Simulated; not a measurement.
C2H10B2O2: results and run times by method

C2H10B2O2 (SMILES C[BH2-][OH+][BH-]=[O+]C) has 16 atoms, and is taken here as neutral and with spin multiplicity 1. A run at the r²SCAN-D4/def2-SVP level (134 basis functions) took 2.1 s, on 2 threads of an Arm Neoverse V2.

Neighbour distances include: C–O 1.41 Å, B–O 1.34 to 1.66 Å, B–C 1.62 Å, O–H 0.96 Å. Single points, run with an electronic-structure code. Each run used 2 threads of an Arm Neoverse V2.

Method     Basis                     Energy (hartree)  HOMO–LUMO gap (eV)  Wall time  Notes
r²SCAN-D4  def2-SVP (134 functions)  −282.06178        5.99                2.1 s      no search from other starts
HF         STO-3G (40 functions)     −277.17939        –                   0.18 s

No ratio is drawn from the two times, since the runs differ in settings.

The r²SCAN-D4/def2-SVP run was launched with:
    dft run input.yaml --threads 2 --pin off --max-ram 6090MiB --events-out events.jsonl --progress --plain --runs-dir runs

Each time is the wall time of a single run on a host shared with other jobs, which makes it rough. The times of the program are those of a development build of December 2026. Unless noted, its times include a search for a lower state from other starts. The results hold for the settings shown, and need not be converged.
